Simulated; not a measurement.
What PBE and CCSD(T) cost for PH3Se

PH3Se has 5 atoms, and is taken here with a charge of +1 and with spin multiplicity 2. A run at the CCSD(T)/def2-TZVPP level (132 basis functions) finished in 33 s, on 2 threads of an Intel Xeon Platinum 8259CL (Cascade Lake).

Neighbour distances: P–Se 2.26 Å, Se–H 1.47 Å, P–H 1.42 Å. Single points, computed with an electronic-structure code. Settings: unrestricted. Hardware for each run: 2 threads of an Intel Xeon Platinum 8259CL (Cascade Lake).

Method     Basis                       Energy (hartree)  Correlation energy (hartree)  Wall time  Notes
PBE-D4     def2-TZVPP (132 functions)  −2743.86359       –                             7.0 s
r²SCAN-D4  def2-TZVPP (132 functions)  −2744.34267       –                             7.0 s
B3LYP-D4   def2-TZVPP (132 functions)  −2744.44411       –                             7.0 s
PBE0-D4    def2-TZVPP (132 functions)  −2743.96912       –                             4.7 s
ωB97M-V    def2-TZVPP (132 functions)  −2744.21447       –                             23 s
B2PLYP     def2-TZVPP (132 functions)  −2743.87444       –                             5.5 s      14 frozen orbitals
MP2        def2-QZVPP (249 functions)  −2742.80421       −0.70705                      20 s       14 frozen orbitals
CCSD(T)    def2-TZVPP (132 functions)  −2742.48516       −0.44580                      33 s       14 frozen orbitals

No ratio to PBE-D4/def2-TZVPP is drawn for the higher levels, because of different settings or searches for a lower state.

The CCSD(T)/def2-TZVPP run was launched with:
    dft run in.yaml --threads 2 --pin off --events-out ev --progress --plain --max-ram 4352MiB

Times are wall-clock times, each measured once on a shared host, where other jobs can slow it. The times of the program are those of a development build of December 2026. Unless noted, its times include a search for a lower state from other starts. Results belong to these settings; their convergence is not shown here.
